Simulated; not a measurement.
# Timings for Ga13N13H30: PBE, PBE0 and more

Ga13N13H30 has 56 atoms, and is taken here with a charge of +1 and with spin multiplicity 2. A run at the PBE0-D4/def2-TZVP level (1207 basis functions) needed 33 s, on one NVIDIA H100 GPU and 11 threads of an AMD EPYC 7R13 (Zen 3).

Neighbour distances: Ga–N 1.90 to 2.02 Å, Ga–H 1.56 to 1.58 Å, N–H 1.02 to 1.03 Å. Single points, computed with an electronic-structure code. Settings: def2-TZVP (1207 functions); unrestricted; no search from other starts; density fitting. Each one ran with one NVIDIA H100 GPU and 11 threads of an AMD EPYC 7R13 (Zen 3).

| Method | Energy (hartree) | Wall time | Notes |
| --- | --- | --- | --- |
| PBE-D4 | −25749.29641 | 16 s | started from an earlier run |
| PBE0-D4 | −25749.85101 | 33 s |  |
| r²SCAN0-D4 | −25752.98354 | 44 s | started from an earlier run |

No ratio to PBE-D4 is drawn for PBE0-D4 or r²SCAN0-D4, because of different settings or a start from an earlier run.

The PBE0-D4 run was launched with `dft run in.yaml --threads 11 --pin off --events-out ev --progress --plain --max-ram 110592MiB --backend cuda --devices 0, --max-vram 75GiB`.

Each time is the wall time of a single run on a shared host, where other jobs can slow it. The times of the program are those of a development build of December 2026. The results hold for the settings shown, and need not be converged.
